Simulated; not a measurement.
# What PBE and PBE0 cost for C8H15ClN2

C8H15ClN2 has 26 atoms, and is taken here with a charge of +1 and with spin multiplicity 2. A run at the PBE0-D4/def2-TZVP level (437 basis functions) took 46 s, on 4 threads of an Arm Neoverse V2. Every run below took under five minutes.

Neighbour distances: C–N 1.37 to 1.46 Å, C–C 1.37 to 1.53 Å, C–H 1.09 to 1.11 Å. No bond of normal length joins C8H15N2 and Cl, which come within 2.36 Å. Single points, run with an electronic-structure code. Settings: def2-TZVP (437 functions); unrestricted; no search from other starts. Each run used 4 threads of an Arm Neoverse V2.
- PBE-D4 (started from an earlier run): 17 s; energy −882.75725 hartree
- HF (started from an earlier run): 2.8 min; energy −879.96610 hartree
- PBE0-D4: 46 s; energy −882.83149 hartree

No ratio to PBE-D4 is drawn for PBE0-D4, since the runs differ in settings. ⟨S²⟩ of the unrestricted determinant reaches 0.93, against 0.75 for a pure spin state.

The PBE0-D4 run was launched with `dft run in.yaml --threads 4 --pin off --events-out ev --progress --plain --max-ram 6963MiB`.

Times are wall-clock times, each measured once on a shared host, where other jobs can slow it. The times of the program are those of a development build of December 2026. The results hold for the settings shown, and need not be converged.
